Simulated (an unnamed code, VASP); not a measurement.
# What PBE and r²SCAN cost for BaZrSi3O9

The system is a periodic cell of composition BaZrSi3O9. A run at the r²SCAN level (28 atoms, 4×4×3 k mesh) took 2.2 min in the unnamed code, on 1 thread of an Arm Neoverse V1.

Cell: 28 atoms, space group P-6c2, edges of 6.870, 6.870 and 10.205 Å, angles of 90°, 90° and 120°, 14.90 Å³ per atom. Single points with forces, stress, populations and field gradients, computed with the unnamed code. Settings: a 4×4×3 k mesh; no spin polarisation. Hardware for each run: 1 thread of an Arm Neoverse V1.

| Method | Basis | Gap (eV) | Pressure (GPa) | Largest force (eV/Å) | Wall time |
| --- | --- | --- | --- | --- | --- |
| PBE | PAW, 420 eV | 4.72 | −1.1 | 0.163 | 70 s |
| r²SCAN | PAW, 500 eV | 5.22 | −5.1 | 0.302 | 2.2 min |

No ratio is drawn from the two times, since the runs differ in settings.

The cell is the same as above. Single point with forces, stress and field gradients, run with VASP 6.6.1. Settings: plane waves to 520 eV with PAW (Ba_sv, O, Si, Zr_sv); a 4×4×3 k mesh; no spin polarisation. r²SCAN result: gap 5.18 eV, pressure −4.6 GPa, largest force 0.295 eV/Å.

The r²SCAN (unnamed code) run was launched with `dft run input.yaml --threads 1 --pin off --max-ram 2560MiB --backend cpu --events-out ev --progress --plain --runs-dir out`.

Times are wall-clock times, each measured once on a shared host, where other jobs can slow it. The times of the unnamed code are those of a development build of December 2026. Gaps are read on the k mesh, which can miss the band edges. Results belong to these settings; their convergence is not shown here.
